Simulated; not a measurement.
# C8H14HfS3: results and run times by method

C8H14HfS3 has 26 atoms, and is taken here as neutral and with spin multiplicity 3, which need not be its ground state. A run at the PBE0-D4/def2-TZVP level (483 basis functions) needed 12 s, on one NVIDIA H100 GPU and 2 threads of an AMD EPYC 7R13 (Zen 3). Every run below took under a minute.

Neighbour distances include: Hf–S 2.44 Å, Hf–C 2.52 to 2.53 Å, C–S 1.83 Å, C–C 1.42 Å. Single points, run with an electronic-structure code. Settings: def2-TZVP (483 functions); unrestricted; no search from other starts; density fitting; core potential. Each run used one NVIDIA H100 GPU and 2 threads of an AMD EPYC 7R13 (Zen 3).

| Method | Energy (hartree) | Wall time | Notes |
| --- | --- | --- | --- |
| PBE-D4 | −1555.18590 | 12 s | started from an earlier run |
| r²SCAN-D4 | −1555.83608 | 12 s | started from an earlier run |
| PBE0-D4 | −1555.27862 | 12 s |  |

No ratio to PBE-D4 is drawn for r²SCAN-D4 or PBE0-D4, because of different settings or a start from an earlier run.

The PBE0-D4 run was launched with `dft run in.yaml --threads 2 --pin off --events-out ev --progress --plain --max-ram 31744MiB --backend cuda --devices 0, --max-vram 18GiB`.

Each time is the wall time of a single run on a host shared with other jobs, which makes it rough. Other jobs may have used the GPU too. The times of the program are those of a development build of December 2026. The results hold for the settings shown, and need not be converged.
